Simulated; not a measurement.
# The cost of calculations on NaH

NaH has 2 atoms, and is taken here as neutral and with spin multiplicity 3, which need not be its ground state. A run at the CCSD(T)/def2-QZVPP level (88 basis functions) finished in 1.6 s, on 4 threads of an Arm Neoverse V2.

Neighbour distances: Na–H 1.89 Å. Single points, run with an electronic-structure code. Settings: def2-QZVPP (88 functions); unrestricted.

| Method | Energy (hartree) | Correlation energy (hartree) | Wall time | Hardware | Notes |
| --- | --- | --- | --- | --- | --- |
| BLYP | −162.75507 | – | 1.2 s | 1 thread, Arm Neoverse V2 |  |
| PBE | −162.64092 | – | 1.3 s | 1 thread, Arm Neoverse V2 |  |
| B97M-V | −162.71600 | – | 4.1 s | 1 thread, Arm Neoverse V2 |  |
| r²SCAN | −162.72677 | – | 2.2 s | 1 thread, Arm Neoverse V2 |  |
| HF | −162.33054 | – | 0.33 s | 1 thread, Arm Neoverse V2 |  |
| B3LYP | −162.77320 | – | 1.3 s | 1 thread, Arm Neoverse V2 |  |
| PBE0 | −162.65685 | – | 1.2 s | 1 thread, Arm Neoverse V2 |  |
| ωB97M-V | −162.72704 | – | 4.9 s | 1 thread, Arm Neoverse V2 |  |
| B2PLYP | −162.63515 | – | 1.9 s | 1 thread, Arm Neoverse V2 | 5 frozen orbitals |
| CCSD(T) | −162.33152 | −0.00097 | 1.6 s | 4 threads, Arm Neoverse V2 | 5 frozen orbitals |

No ratio to PBE is drawn for the higher levels, because of different hardware or searches for a lower state.

Neighbour distances: Na–H 1.89 Å. Single points, computed with an electronic-structure code. Settings: unrestricted. Each one ran with 2 threads of an AMD EPYC 7R13 (Zen 3).

| Method | Basis | Energy (hartree) | Correlation energy (hartree) | Wall time | Notes |
| --- | --- | --- | --- | --- | --- |
| BLYP | cc-pVDZ (23 functions) | −162.74304 | – | 0.30 s |  |
| CCSDT | 6-31++G** (28 functions) | −162.31353 | −0.00292 | 1.2 s | 1 frozen orbital; no search from other starts |

No ratio is drawn from the two times, since the runs differ in settings.

The CCSD(T)/def2-QZVPP run was launched with `dft run in.yaml --threads 4 --pin off --events-out ev --progress --plain --max-ram 9574MiB`.

Times are wall-clock times, each measured once on a shared host, where other jobs can slow it. The program was a development build of December 2026, and later builds may differ in speed. Unless noted, its times include a search for a lower state from other starts. The results hold for the settings shown, and need not be converged.
